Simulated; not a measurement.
# TiNH5OF4: results and run times by method

TiNH5OF4 has 12 atoms, and is taken here as neutral and with spin multiplicity 1. A run at the CCSD(T)/def2-TZVPP level (320 basis functions) needed 12 s, on one NVIDIA H100 GPU and 4 threads of an AMD EPYC 7R13 (Zen 3). Every run below took under a minute.

Neighbour distances: Ti–F 1.75 to 1.83 Å, Ti–N 2.19 Å, O–H 0.96 to 0.97 Å, N–H 1.01 to 1.03 Å. No bond of normal length joins TiNH3F4 and H2O, which come within 1.90 Å. Single points, computed with an electronic-structure code.

| Method | Basis | Energy (hartree) | Correlation energy (hartree) | HOMO–LUMO gap (eV) | Wall time | Hardware | Notes |
| --- | --- | --- | --- | --- | --- | --- | --- |
| BLYP-D4 | def2-TZVPP (320 functions) | −1382.41261 | – | – | 9.5 s | 1 × NVIDIA H100 + 4 threads, AMD EPYC 7R13 (Zen 3) |  |
| PBE-D4 | def2-TZVPP (320 functions) | −1381.68697 | – | – | 7.5 s | 1 × NVIDIA H100 + 4 threads, AMD EPYC 7R13 (Zen 3) |  |
| B97M-V | def2-TZVPP (320 functions) | −1382.02092 | – | – | 13 s | 1 × NVIDIA H100 + 4 threads, AMD EPYC 7R13 (Zen 3) |  |
| r²SCAN-D4 | def2-TZVPP (320 functions) | −1382.16736 | – | – | 9.0 s | 1 × NVIDIA H100 + 4 threads, AMD EPYC 7R13 (Zen 3) |  |
| HF | STO-3G (53 functions) | −1362.84525 | – | – | 0.45 s | 4 threads, AMD EPYC 7R13 (Zen 3) |  |
| B3LYP-D4 | def2-TZVPP (320 functions) | −1382.44480 | – | – | 6.0 s | 1 × NVIDIA H100 + 4 threads, AMD EPYC 7R13 (Zen 3) |  |
| PBE0-D4 | def2-TZVPP (320 functions) | −1381.67959 | – | 7.56 | 7.5 s | 1 × NVIDIA H100 + 4 threads, AMD EPYC 7R13 (Zen 3) |  |
| ωB97M-V | def2-TZVPP (320 functions) | −1382.19326 | – | – | 12 s | 1 × NVIDIA H100 + 4 threads, AMD EPYC 7R13 (Zen 3) |  |
| PBE-QIDH | def2-TZVPP (320 functions) | −1381.49653 | – | – | 8.5 s | 1 × NVIDIA H100 + 4 threads, AMD EPYC 7R13 (Zen 3) | 11 frozen orbitals |
| MP2 | def2-QZVPP (585 functions) | −1381.08210 | −2.10653 | – | 10 s | 1 × NVIDIA H100 + 4 threads, AMD EPYC 7R13 (Zen 3) | 11 frozen orbitals |
| RPA@PBE | def2-TZVPP (320 functions) | −1381.72680 | −2.95165 | – | 11 s | 1 × NVIDIA H100 + 4 threads, AMD EPYC 7R13 (Zen 3) | 11 frozen orbitals |
| CCSD(T) | def2-TZVPP (320 functions) | −1380.95576 | −2.01965 | – | 12 s | 1 × NVIDIA H100 + 4 threads, AMD EPYC 7R13 (Zen 3) | 11 frozen orbitals |

No ratio to PBE-D4/def2-TZVPP is drawn for the higher levels, because of different settings or a GPU on a shared host.

The CCSD(T)/def2-TZVPP run was launched with `dft run in.yaml --threads 4 --pin off --events-out ev --progress --plain --max-ram 66560MiB --backend cuda --devices 0, --max-vram 37GiB`.

Each time is the wall time of a single run on a host shared with other jobs, which makes it rough. Other jobs may have used the GPU too. The times of the program are those of a development build of December 2026. Unless noted, its times include a search for a lower state from other starts. The results hold for the settings shown, and need not be converged.
